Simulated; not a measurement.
What PBE and CCSD(T) cost for K3H3

K3H3 has 6 atoms, and is taken here as neutral and with spin multiplicity 1. A run at the CCSD(T)/def2-TZVPP level (141 basis functions) needed 13 s, on 4 threads of an Arm Neoverse V2, building on an earlier run. Every run below took under a minute.

Neighbour distances: K–K 3.89 to 4.46 Å, K–H 2.44 to 2.85 Å, H–H 0.77 Å. Single points, computed with an electronic-structure code. Settings: no search from other starts; started from an earlier run. Each run used 4 threads of an Arm Neoverse V2.

Method     Basis                       Energy (hartree)  Correlation energy (hartree)  HOMO–LUMO gap (eV)  Dipole (D)  Wall time  Notes
BLYP-D4    def2-TZVP (117 functions)   −1801.51436       –                             0.79                –           1.4 s
PBE-D4     def2-TZVP (117 functions)   −1800.86400       –                             0.86                0.41        1.3 s      also forces
r²SCAN-D4  def2-TZVP (117 functions)   −1801.40268       –                             1.06                –           2.8 s
PBE0-D4    def2-TZVP (117 functions)   −1801.00817       –                             1.68                –           1.4 s
PBE-QIDH   def2-TZVP (117 functions)   −1800.70256       –                             –                   –           2.3 s      15 frozen orbitals
CCSD(T)    def2-TZVPP (141 functions)  −1799.76922       −0.61829                      –                   –           13 s       15 frozen orbitals

No ratio to PBE-D4/def2-TZVP is drawn for the higher levels, since the runs differ in settings.

The CCSD(T)/def2-TZVPP run was launched with:
    dft run in.yaml --threads 4 --pin off --events-out ev --progress --plain --max-ram 3916MiB

Each time is the wall time of a single run on a host shared with other jobs, which makes it rough. The times of the program are those of a development build of December 2026. Results belong to these settings; their convergence is not shown here.
